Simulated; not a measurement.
# Timings for Si17N24: PBE, HSE06 and more

The system is a supercell of composition Si17N24 with a charge of −4 per cell. A run at the HSE06 level (41 atoms, 1×1×1 shifted k mesh) needed 37 s, on one NVIDIA H100 GPU and 4 threads of an AMD EPYC 7R13 (Zen 3). Every run below took under a minute.

Cell: 41 atoms, edges of 7.663, 7.663 and 8.778 Å, angles of 90°, 90° and 120°, 10.89 Å³ per atom. Single points with forces, run with an electronic-structure code. Settings: no spin polarisation. Hardware for each run: one NVIDIA H100 GPU and 4 threads of an AMD EPYC 7R13 (Zen 3).

| Method | Basis | k mesh | Gap (eV) | Largest force (eV/Å) | Wall time |
| --- | --- | --- | --- | --- | --- |
| PBE | PAW (an earlier set), 420 eV | 2×2×2 shifted | 3.91 | 0.173 | 12 s |
| r²SCAN | PAW (an earlier set), 500 eV | 1×1×1 shifted | 4.64 | 0.469 | 14 s |
| HSE06 | PAW (an earlier set), 420 eV | 1×1×1 shifted | 5.49 | 0.545 | 37 s |

No ratio to PBE is drawn for r²SCAN or HSE06, since the runs differ in settings.

Each time is the wall time of a single run on a host shared with other jobs, which makes it rough. Other jobs may have used the GPU too. The times of the program are those of a development build of December 2026. Gaps lie between the cell's highest filled and lowest empty level on the k mesh. The 1×1×1 mesh is coarse, and a denser one would cost more. The results hold for the settings shown, and need not be converged.
